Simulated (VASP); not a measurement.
How long does PBE0 take for UAsP?

The system is a crystal of composition UAsP. A run at the PBE0-D4 level (6 atoms, 4×4×2 k mesh) needed 67 min in VASP, with 4 MPI ranks on an Intel Xeon Platinum 8488C (Sapphire Rapids).

Cell: 6 atoms, space group P4/nmm, edges of 3.934, 3.934 and 8.482 Å, angles of 90°, 21.87 Å³ per atom. Single points with forces, stress and populations, run with VASP 6.6.1. Settings: spin-polarised.

Method   Basis                   k mesh  Gap (eV)  Pressure (GPa)  Largest force (eV/Å)  Wall time  Hardware                                                  Notes
PBE+U    PAW (As, P, U), 510 eV  6×6×4   none      0.0             0.059                 12 min     1 MPI rank, Intel Xeon 6975P-C (Granite Rapids)           U = 4 eV on U; symmetry off; also fields on a grid
PBE0-D4  PAW (As, P, U), 450 eV  4×4×2   none      −8.4            0.413                 67 min     4 MPI ranks, Intel Xeon Platinum 8488C (Sapphire Rapids)

No ratio is drawn from the two times, since the runs differ in hardware and settings. The time of PBE0-D4 includes a first step with PBE, which took 34 s. A busy host probably lengthened the run of PBE0-D4.

Each step of the PBE0-D4 run was launched with:
    mpirun -np 4 vasp_std > vasp.out

Each time is the wall time of a single run on a host shared with other jobs, which makes it rough. Some runs may not have reached the lowest state. The results hold for the settings shown, and need not be converged.
